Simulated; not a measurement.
# Timings for Ag8In5Ga3S16: r²SCAN and HSE06

The system is a periodic cell of composition Ag8In5Ga3S16. A run at the HSE06 level (64 atoms, 1×1×1 k mesh) finished in 26 s, on one NVIDIA GB200 GPU and 8 threads of an Arm Neoverse V2. Every run below took under a minute.

Cell: 64 atoms, space group P1, edges of 11.487, 11.487 and 11.017 Å, angles of 90°, 22.71 Å³ per atom. Single points with forces, populations and analysis of states, computed with an electronic-structure code. Settings: a 1×1×1 k mesh; no spin polarisation. Each run used one NVIDIA GB200 GPU and 8 threads of an Arm Neoverse V2.

| Method | Basis | Gap (eV) | Largest force (eV/Å) | Wall time |
| --- | --- | --- | --- | --- |
| r²SCAN | PAW, 500 eV | 0.99 | 0.473 | 4.5 s |
| HSE06 | PAW, 420 eV | 1.67 | 0.555 | 26 s |

No cost ratio is given, since the runs differ in settings.

The HSE06 run was launched with `dft run in.yaml --threads 8 --pin off --max-ram 118750MiB --runs-dir r --events-out ev --progress --plain --backend cuda --devices 0, --max-vram 170GiB`.

Times are wall-clock times, each measured once on a host shared with other jobs, which makes it rough. Other jobs may have used the GPU too. The program was a development build of December 2026, and later builds may differ in speed. Gaps are read on the k mesh, which can miss the band edges. The results hold for the settings shown, and need not be converged.
